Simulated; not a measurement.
# Timings for Cu2InGaTe4: PBE, HSE06 and more

The system is a crystal of composition Cu2InGaTe4. A run at the HSE06 level (8 atoms, 4×4×4 k mesh) needed 6.6 min, on 4 threads of an Intel Xeon Platinum 8488C (Sapphire Rapids). Every run below took under ten minutes.

Cell: 8 atoms, space group I-4, edges of 7.512 Å, angles of 131.8°, 131.8° and 70.5°, 28.82 Å³ per atom. Single points with forces, stress and bands on a path, computed with an electronic-structure code. Settings: no spin polarisation. Hardware for each run: 4 threads of an Intel Xeon Platinum 8488C (Sapphire Rapids).

| Method | Basis | k mesh | Gap (eV) | Pressure (GPa) | Largest force (eV/Å) | Wall time | Notes |
| --- | --- | --- | --- | --- | --- | --- | --- |
| PBE | PAW, 420 eV | 6×6×6 | 0.22 | 1.6 | 0.107 | 31 s |  |
| r²SCAN | PAW, 500 eV | 6×6×6 | 0.59 | 0.0 | 0.002 | 39 s |  |
| HSE06 | PAW, 420 eV | 4×4×4 | 1.16 | 0.3 | 0.234 | 6.6 min |  |
| PBE0 | PAW, 420 eV | 4×4×4 | 1.74 | 0.2 | 0.257 | 6.1 min | also fields on a grid |

No ratio to PBE is drawn for r²SCAN, HSE06 or PBE0, since the runs differ in settings.

Starting cell: 8 atoms, space group I-4, edges of 7.596 Å, angles of 131.9°, 131.9° and 70.4°, 29.75 Å³ per atom. Relaxation of cell and atoms, run with an electronic-structure code. Settings: plane waves to 500 eV with PAW; a 6×6×6 k mesh; no spin polarisation. r²SCAN took 2.3 min on 4 threads of an Intel Xeon Platinum 8488C (Sapphire Rapids). Result: relaxed volume 28.82 Å³/atom, gap 0.59 eV.

The HSE06 run was launched with `dft run input.yaml --threads 4 --pin off --max-ram 5529MiB --backend cpu --events-out ev --progress --plain --runs-dir out`.

Each time is the wall time of a single run on a host shared with other jobs, which makes it rough. The times of the program are those of a development build of December 2026. Gaps are read on the k mesh, which can miss the band edges. Results belong to these settings; their convergence is not shown here.
